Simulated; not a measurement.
# How long does HSE06 take for AlSi48C48?

The system is a supercell of composition AlSi48C48 with a charge of +2 per cell. A run at the HSE06 level (97 atoms, 1×1×1 shifted k mesh) took 29 s, on one NVIDIA GB200 GPU and 8 threads of an Arm Neoverse V2. Every run below took under a minute.

Cell: 97 atoms, edges of 9.234, 10.663 and 10.076 Å, angles of 90°, 10.23 Å³ per atom. Single point with forces, populations and analysis of states, computed with an electronic-structure code. Settings: plane waves to 420 eV with PAW; a 1×1×1 shifted k mesh; spin-polarised; symmetry off. HSE06 took 29 s on one NVIDIA GB200 GPU and 8 threads of an Arm Neoverse V2. Result: largest force 0.217 eV/Å.

At one k point in this cell, the results of HSE06 may be off.

Starting cell: 97 atoms, edges of 9.234, 10.663 and 10.076 Å, angles of 90°, 10.23 Å³ per atom. Its atoms' positions may differ from those above. Relaxation of the atoms, computed with an electronic-structure code. Further output: populations. Settings: plane waves to 420 eV with PAW; a 1×1×1 shifted k mesh; spin-polarised; symmetry off. PBEsol took 5.3 s on one NVIDIA GB200 GPU and 8 threads of an Arm Neoverse V2. Result: gap 0.18 eV, net moment 1.00 μB.

The HSE06 run was launched with `dft run in.yaml --threads 8 --pin off --max-ram 118750MiB --runs-dir r --events-out ev --progress --plain --backend cuda --devices 0, --max-vram 170GiB`.

Each time is the wall time of a single run on a host shared with other jobs, which makes it rough. Other jobs may have used the GPU too. The program was a development build of December 2026, and later builds may differ in speed. With spin, its times can include a search for a lower state. Gaps lie between the cell's highest filled and lowest empty level on the k mesh. Results belong to these settings; their convergence is not shown here.
